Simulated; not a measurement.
# Timings for AlSiNH8O3: r²SCAN and PBE0

AlSiNH8O3 (SMILES [NH3+][Al-]([OH])([OH])[O][SiH3]) has 14 atoms, and is taken here as neutral and with spin multiplicity 3, which need not be its ground state. A run at the PBE0/def2-SVPD level (201 basis functions) finished in 70 s, on 2 threads of an Arm Neoverse V1.

Neighbour distances include: Si–O 1.63 Å, Al–O 1.72 to 1.73 Å, Al–N 2.01 Å, Si–H 1.50 Å. Single point, computed with an electronic-structure code. Settings: def2-SVPD (201 functions); unrestricted. PBE0 took 70 s on 2 threads of an Arm Neoverse V1. Result: energy −816.27921 hartree.

Another geometry was used too. Neighbour distances include: Si–O 1.60 Å, Al–O 1.66 to 1.71 Å, Al–N 2.05 Å, Si–H 1.47 Å. Single point, run with an electronic-structure code. Settings: def2-SVP (132 functions); unrestricted; no search from other starts. r²SCAN-D4 took 7.8 s on 2 threads of an Arm Neoverse V1. Result: energy −816.58001 hartree.

The PBE0/def2-SVPD run was launched with `dft run input.yaml --threads 2 --pin off --max-ram 6090MiB --events-out events.jsonl --progress --plain --runs-dir runs`.

Each time is the wall time of a single run on a shared host, where other jobs can slow it. The times of the program are those of a development build of December 2026. Unless noted, its times include a search for a lower state from other starts. Results belong to these settings; their convergence is not shown here.
